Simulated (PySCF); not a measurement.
# What HF and B3LYP cost for LiB2AsH5

LiB2AsH5 has 9 atoms, and is taken here with a charge of +1 and with spin multiplicity 1. A run at the B3LYP-D3(BJ)/def2-TZVP level (154 basis functions) needed 8.0 s in PySCF, on 1 thread of an AMD EPYC.

Neighbour distances include: B–As 2.02 Å, Li–As 2.55 Å, B–B 1.64 Å, As–H 1.51 Å. Single points, run with PySCF 2.14.0 (with in-house routines). Settings: density fitting. Each run used 1 thread of an AMD EPYC.
- HF (def2-TZVPD, 190 functions): 4.6 s; energy −2293.72406 hartree, HOMO–LUMO gap 10.90 eV
- B3LYP-D3(BJ) (def2-TZVP, 154 functions): 8.0 s; energy −2295.93500 hartree, HOMO–LUMO gap 5.81 eV

No cost ratio is given, since the runs differ in settings.

Each time is the wall time of a single run on a shared host, where other jobs can slow it. Results belong to these settings; their convergence is not shown here.
